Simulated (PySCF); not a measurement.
# How long does X3LYP take for C13H9NS3?

C13H9NS3 (SMILES N#Cc1ccc(SSSc2ccccc2)cc1) has 26 atoms, and is taken here as neutral and with spin multiplicity 1. An NMR calculation at the X3LYP/6-31G** level (295 basis functions) needed 40 s in PySCF, on 1 thread of an Arm Neoverse V1.

Neighbour distances include: S–S 2.05 Å, C–S 1.79 Å, C–N 1.15 Å, C–C 1.38 to 1.41 Å. NMR calculations, computed with PySCF 2.14.0 (with in-house routines). Settings: density fitting. Hardware for each run: 1 thread of an Arm Neoverse V1.

| Method | Basis | Mean C shielding (ppm) | Mean H shielding (ppm) | HOMO–LUMO gap (eV) | Wall time |
| --- | --- | --- | --- | --- | --- |
| KT2 | 6-311G* (357 functions) | 67.1 | 24.82 | 3.18 | 25 s |
| X3LYP | 6-31G** (295 functions) | 67.9 | 24.24 | 4.81 | 40 s |

No ratio is drawn from the two times, since the runs differ in settings.

Times are wall-clock times, each measured once on a shared host, where other jobs can slow it. Results belong to these settings; their convergence is not shown here.
